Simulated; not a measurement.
# What PBE and r²SCAN cost for TaMn

The system is a crystal of composition TaMn. A run at the r²SCAN level (6 atoms, 6×6×6 k mesh) took 2.8 min, on 1 thread of an Arm Neoverse N1.

Cell: 6 atoms, space group R-3m, edges of 4.982 Å, angles of 60.6°, 14.76 Å³ per atom. Single points with forces, stress and populations, computed with an electronic-structure code. Settings: a 6×6×6 k mesh; spin-polarised. Each one ran with 1 thread of an Arm Neoverse N1.

| Method | Basis | Gap (eV) | Pressure (GPa) | Largest force (eV/Å) | Net moment (μB) | Wall time | Notes |
| --- | --- | --- | --- | --- | --- | --- | --- |
| PBE | PAW, 420 eV | none | 0.0 | 0.001 | 3.36 | 4.0 min | also bands on a path, DOS, Bader charges and fields on a grid |
| r²SCAN | PAW, 500 eV | none | 1.5 | 0.012 | 4.42 | 2.8 min |  |

No ratio is drawn from the two times, since the runs differ in settings.

The r²SCAN run was launched with `dft run input.yaml --threads 1 --pin off --max-ram 2560MiB --backend cpu --events-out ev --progress --plain --runs-dir out`.

Each time is the wall time of a single run on a host shared with other jobs, which makes it rough. The program was a development build of December 2026, and later builds may differ in speed. With spin, its times can include a search for a lower state. Some runs may not have reached the lowest state. The results hold for the settings shown, and need not be converged.
